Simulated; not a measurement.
# How long does HSE06 take for LiSi47C48?

The system is a supercell of composition LiSi47C48 with a charge of −1 per cell. A run at the HSE06 level (96 atoms, 1×1×1 shifted k mesh) needed 8.6 min, on 8 threads of an Arm Neoverse V2, building on an earlier run. Every run below took under ten minutes.

Cell: 96 atoms, edges of 10.718, 10.718 and 10.129 Å, angles of 90°, 90° and 120°, 10.50 Å³ per atom. Single points with forces, run with an electronic-structure code. Settings: spin-polarised; total moment held. Each run used 8 threads of an Arm Neoverse V2.

| Method | Basis | k mesh | Gap (eV) | Largest force (eV/Å) | Net moment (μB) | Wall time | Notes |
| --- | --- | --- | --- | --- | --- | --- | --- |
| PBE | PAW (an earlier set), 420 eV | 2×2×2 shifted | 0.10 | 0.108 | 2.00 | 1.8 min | started from an earlier run; also populations, field gradients and analysis of states |
| r²SCAN | PAW (an earlier set), 500 eV | 1×1×1 shifted | 0.38 | 0.152 | 2.00 | 52 s |  |
| HSE06 | PAW (an earlier set), 420 eV | 1×1×1 shifted | – | 0.242 | – | 8.6 min | started from an earlier run; also populations, field gradients and analysis of states |

No ratio to PBE is drawn for r²SCAN or HSE06, since the runs differ in settings. At one k point in this cell, the results of HSE06 may be off.

The HSE06 run was launched with `dft run input.yaml --threads 8 --pin off --max-ram 18841MiB --backend cpu --events-out ev --progress --plain --runs-dir out`.

Times are wall-clock times, each measured once on a shared host, where other jobs can slow it. The program was a development build of December 2026, and later builds may differ in speed. With spin, its times can include a search for a lower state. Gaps lie between the cell's highest filled and lowest empty level on the k mesh. The results hold for the settings shown, and need not be converged.
